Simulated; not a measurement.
# CHAlN: results and run times by method

CHAlN (SMILES [N-]=[C-][AlH+]) has 4 atoms, and is taken here with a charge of −1 and with spin multiplicity 3, which need not be its ground state. A run at the PBE0/def2-TZVPD level (126 basis functions) took 4.2 s, on 1 thread of an Arm Neoverse V1.

Neighbour distances: Al–C 2.09 Å, C–N 1.17 Å, Al–H 1.68 Å. Single point, computed with an electronic-structure code. Settings: def2-TZVPD (126 functions); unrestricted. PBE0 took 4.2 s on 1 thread of an Arm Neoverse V1. Result: energy −335.67296 hartree.

Another geometry was used too. Neighbour distances: Al–C 2.03 Å, C–N 1.17 Å, Al–H 1.75 Å. Single point, computed with an electronic-structure code. Settings: def2-SVPD (72 functions); unrestricted; no search from other starts. r²SCAN-D4 took 2.9 s on 1 thread of an Arm Neoverse V1. Result: energy −335.62462 hartree.

The PBE0/def2-TZVPD run was launched with `dft run input.yaml --threads 1 --pin off --max-ram 2610MiB --events-out events.jsonl --progress --plain --runs-dir runs`.

Each time is the wall time of a single run on a host shared with other jobs, which makes it rough. The program was a development build of December 2026, and later builds may differ in speed. Unless noted, its times include a search for a lower state from other starts. Results belong to these settings; their convergence is not shown here.
